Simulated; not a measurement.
Timings for C2H3OZn: r²SCAN, CCSD(T) and more

C2H3OZn (SMILES C=C[O][Zn]) has 7 atoms, and is taken here as neutral and with spin multiplicity 2. A run at the CCSD(T)/def2-SVP level (88 basis functions) took 24 s, on 2 threads of an Arm Neoverse V2. Every run below took under a minute.

Neighbour distances: Zn–O 1.88 Å, C–O 1.33 Å, C–C 1.34 Å, C–H 1.09 to 1.10 Å. Single points, computed with an electronic-structure code. Settings: unrestricted. Each run used 2 threads of an Arm Neoverse V2.

Method   Basis                       Energy (hartree)  Correlation energy (hartree)  Dipole (D)  Wall time  Notes
PBE0     def2-TZVPD (192 functions)  −1932.22278       –                             2.18        9.0 s      also forces
MP2      def2-TZVPP (199 functions)  −1931.54126       −1.36551                      –           7.8 s      8 frozen orbitals
CCSD(T)  def2-SVP (88 functions)     −1930.57024       −0.81978                      –           24 s       8 frozen orbitals

No ratio to PBE0/def2-TZVPD is drawn for MP2/def2-TZVPP or CCSD(T)/def2-SVP, since the runs differ in settings.

Another geometry was used too. Neighbour distances: Zn–O 1.95 Å, C–O 1.29 Å, C–C 1.35 Å, C–H 1.07 to 1.10 Å. Single point, run with an electronic-structure code. Settings: def2-SVP (88 functions); unrestricted; no search from other starts. r²SCAN-D4 took 3.0 s on 2 threads of an Arm Neoverse V2. Result: energy −1932.10521 hartree.

The CCSD(T)/def2-SVP run was launched with:
    dft run input.yaml --threads 2 --pin off --max-ram 4350MiB --events-out events.jsonl --progress --plain --runs-dir runs

Times are wall-clock times, each measured once on a shared host, where other jobs can slow it. The times of the program are those of a development build of December 2026. Unless noted, its times include a search for a lower state from other starts. The results hold for the settings shown, and need not be converged.
